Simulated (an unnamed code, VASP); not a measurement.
# The cost of calculations on UFe3B2

The system is a crystal of composition UFe3B2. A run at the r²SCAN level (6 atoms, 4×4×6 k mesh) finished in 24 s in the unnamed code, on 1 thread of an Arm Neoverse V2.

Cell: 6 atoms, space group P6/mmm, edges of 5.051, 5.051 and 2.997 Å, angles of 90°, 90° and 120°, 11.04 Å³ per atom. Single point with forces, stress, populations and fields on a grid, computed with VASP 6.6.1. Settings: plane waves to 640 eV with PAW (B, Fe, U); a 6×6×9 k mesh; spin-polarised; PBE. Result: no gap, pressure −8.3 GPa.

Another cell: 6 atoms, space group P6/mmm, edges of 5.092, 5.092 and 3.021 Å, angles of 90°, 90° and 60°, 11.30 Å³ per atom. Single point with forces, stress and fields on a grid, run with the unnamed code. Settings: plane waves to 500 eV with PAW; a 4×4×6 k mesh; no spin polarisation. r²SCAN took 24 s on 1 thread of an Arm Neoverse V2. Result: no gap, pressure −17.6 GPa.

The r²SCAN run was launched with `dft run input.yaml --threads 1 --pin off --max-ram 2560MiB --backend cpu --events-out ev --progress --plain --runs-dir out`.

Times are wall-clock times, each measured once on a shared host, where other jobs can slow it. The unnamed code was a development build of December 2026, and later builds may differ in speed. Some runs may not have reached the lowest state. The results hold for the settings shown, and need not be converged.
